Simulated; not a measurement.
# CH3NZn: results and run times by method

CH3NZn (SMILES C#[N+][ZnH2-]) has 6 atoms, and is taken here as neutral and with spin multiplicity 1. A geometry optimisation at the PBE0-D4/def2-TZVP level (128 basis functions) took 24 s, on 2 threads of an Intel Xeon at 2.6 GHz. Every run below took under a minute.

Neighbour distances: Zn–N 2.23 Å, C–N 1.14 Å, Zn–H 1.50 to 1.51 Å, C–H 1.06 Å. Single points, run with an electronic-structure code. Hardware for each run: 1 thread of an AMD EPYC (Zen 3).
- r²SCAN-D4 (def2-SVP, 74 functions; no search from other starts): 3.9 s; energy −1873.58240 hartree, HOMO–LUMO gap 4.18 eV
- HF (STO-3G, 31 functions): 3.6 s; energy −1849.99640 hartree

No ratio is drawn from the two times, since the runs differ in settings.

Neighbour distances at the start: Zn–N 2.36 Å, C–N 1.16 Å, Zn–H 1.56 to 1.57 Å, C–H 1.09 Å. Geometry optimisation, computed with an electronic-structure code. Settings: def2-TZVP (128 functions). PBE0-D4 took 24 s on 2 threads of an Intel Xeon at 2.6 GHz. Result: energy −1873.66249 hartree, dipole 5.23 D.

The PBE0-D4/def2-TZVP run was launched with `dft run in.yaml --threads 2 --pin off --events-out ev --progress --plain --max-ram 4352MiB`.

Each time is the wall time of a single run on a shared host, where other jobs can slow it. The program was a development build of December 2026, and later builds may differ in speed. Unless noted, its times include a search for a lower state from other starts. The results hold for the settings shown, and need not be converged.
